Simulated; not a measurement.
# SnSiPH3 at 2 levels of theory: results, times and hardware

SnSiPH3 has 6 atoms, and is taken here as neutral and with spin multiplicity 1. A run at the r²SCAN-D4/def2-SVP level (77 basis functions) took 2.3 s, on 1 thread of an Intel Xeon Platinum 8259CL (Cascade Lake).

Neighbour distances include: Sn–P 2.53 Å, Si–P 2.22 Å, Sn–H 1.88 Å, P–H 1.40 Å. Single points, run with an electronic-structure code. Each run used 1 thread of an Intel Xeon Platinum 8259CL (Cascade Lake).

| Method | Basis | Energy (hartree) | HOMO–LUMO gap (eV) | Wall time | Notes |
| --- | --- | --- | --- | --- | --- |
| r²SCAN-D4 | def2-SVP (77 functions) | −846.70814 | 0.95 | 2.3 s | no search from other starts; core potential |
| HF | STO-3G (48 functions) | −6587.44446 | – | 1.1 s |  |

No ratio is drawn from the two times, since the runs differ in settings.

The r²SCAN-D4/def2-SVP run was launched with `dft run input.yaml --threads 1 --pin off --max-ram 2610MiB --events-out events.jsonl --progress --plain --runs-dir runs`.

Each time is the wall time of a single run on a host shared with other jobs, which makes it rough. The times of the program are those of a development build of December 2026. Unless noted, its times include a search for a lower state from other starts. Results belong to these settings; their convergence is not shown here.
